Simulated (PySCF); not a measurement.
# The cost of calculations on C6H9NO2

C6H9NO2 (SMILES CC=CCNC(=O)C=O) has 18 atoms, and is taken here as neutral and with spin multiplicity 1. An NMR calculation at the PBE0/pcSseg-1 level (198 basis functions) needed 48 s in PySCF, on 1 thread of an Arm Neoverse N1. Every run below took under five minutes.

Neighbour distances include: C–O 1.20 to 1.21 Å, C–N 1.34 to 1.45 Å, C–C 1.32 to 1.52 Å, N–H 1.01 Å. NMR calculations, computed with PySCF 2.14.0 (with in-house routines). Settings: pcSseg-1 (198 functions); density fitting. Each one ran with 1 thread of an Arm Neoverse N1.
- CAM-B3LYP (continuum solvent, tetrahydrofuran): 64 s; mean C shielding 68.5 ppm, mean H shielding 27.11 ppm, HOMO–LUMO gap 7.60 eV
- PBE0 (also field gradients): 48 s; mean C shielding 73.3 ppm, mean H shielding 27.11 ppm, HOMO–LUMO gap 5.15 eV

No cost ratio is given, since the runs differ in settings.

Each time is the wall time of a single run on a host shared with other jobs, which makes it rough. Results belong to these settings; their convergence is not shown here.
